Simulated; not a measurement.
# Timings for CHClFSi: PBE, CCSD(T) and more

CHClFSi has 5 atoms, and is taken here with a charge of −1 and with spin multiplicity 1. A run at the CCSD(T)/def2-TZVPPD level (193 basis functions) took 59 s, on 2 threads of an Arm Neoverse V2. Every run below took under a minute.

Neighbour distances: C–Cl 1.78 Å, Si–C 1.77 Å, C–F 1.37 Å, Si–H 1.54 Å. Single points, run with an electronic-structure code. Settings: def2-TZVPPD (193 functions). Each one ran with 2 threads of an Arm Neoverse V2.
- PBE-D4: 2.2 s; energy −887.83666 hartree
- r²SCAN-D4: 4.7 s; energy −888.18234 hartree
- B3LYP-D4: 3.6 s; energy −888.34604 hartree
- PBE0-D4: 3.2 s; energy −887.88965 hartree, HOMO–LUMO gap 4.32 eV
- ωB97M-V: 9.5 s; energy −888.22177 hartree
- CCSD(T) (12 frozen orbitals): 59 s; energy −887.13392 hartree, correlation energy −0.79872 hartree

With matching settings and hardware, r²SCAN-D4 took about 2.2 times as long as PBE-D4, ωB97M-V about 4.4 times and CCSD(T) about 27 times.

The CCSD(T) run was launched with `dft run in.yaml --threads 2 --pin off --events-out ev --progress --plain --max-ram 4352MiB`.

Each time is the wall time of a single run on a shared host, where other jobs can slow it. The times of the program are those of a development build of December 2026. Unless noted, its times include a search for a lower state from other starts. The results hold for the settings shown, and need not be converged.
